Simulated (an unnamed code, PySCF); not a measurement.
# Timings for C5H13N: KT2, CCSD(T) and more

C5H13N (SMILES CC(C)(C)CN) has 19 atoms, and is taken here as neutral and with spin multiplicity 1. A run at the CCSD(T)/def2-SVP level (149 basis functions) needed 33 s in the unnamed code, on 4 threads of an Arm Neoverse V1.

Neighbour distances: C–N 1.46 Å, C–C 1.53 to 1.54 Å, N–H 1.01 Å, C–H 1.09 to 1.10 Å. TDDFT calculations with polarisability, computed with PySCF 2.14.0 (with in-house routines). Settings: density fitting.

| Method | Basis | Lowest singlet excitation (eV) | HOMO–LUMO gap (eV) | Hardware | Notes |
| --- | --- | --- | --- | --- | --- |
| KT2 | def2-SVPD (224 functions) | 5.45 | 5.42 | 1 thread, Arm Neoverse V1 | 6 singlets |
| revPBE | ANO-RCC-VDZP (149 functions) | 5.01 | 4.97 | 1 thread, Arm Neoverse V1 | 3 singlets and 2 triplets; continuum solvent, acetone |
| PBE0 | def2-SVPD (224 functions) | 6.17 | 7.46 | 1 thread, Intel Xeon Platinum 8259CL (Cascade Lake) | 6 singlets and 2 triplets; also fields on a grid |

No ratio to KT2/def2-SVPD is drawn for PBE0/def2-SVPD, since the runs differ in hardware and settings.

Another geometry was used too. Neighbour distances: C–N 1.45 Å, C–C 1.54 to 1.56 Å, N–H 1.02 Å, C–H 1.10 to 1.11 Å. Single points, computed with the unnamed code. Each run used 4 threads of an Arm Neoverse V1.

| Method | Basis | Energy (hartree) | Correlation energy (hartree) | Wall time | Notes |
| --- | --- | --- | --- | --- | --- |
| MP2 | def2-TZVPP (368 functions) | −252.55999 | −1.10977 | 9.6 s | 6 frozen orbitals |
| CCSD(T) | def2-SVP (149 functions) | −252.18927 | −1.01478 | 33 s | 6 frozen orbitals |

No ratio is drawn from the two times, since the runs differ in settings.

Another geometry was used too. Neighbour distances: C–N 1.45 Å, C–C 1.53 to 1.55 Å, N–H 1.01 Å, C–H 1.09 Å. Single point, run with the unnamed code. Settings: def2-SVP (149 functions); no search from other starts. r²SCAN-D4 took 1.9 s on 4 threads of an Arm Neoverse V1. Result: energy −252.76832 hartree.

The CCSD(T)/def2-SVP run was launched with `dft run input.yaml --threads 4 --pin off --max-ram 7830MiB --events-out events.jsonl --progress --plain --runs-dir runs`.

Each time is the wall time of a single run on a shared host, where other jobs can slow it. The times of the unnamed code are those of a development build of December 2026. Unless noted, its times include a search for a lower state from other starts. The results hold for the settings shown, and need not be converged.
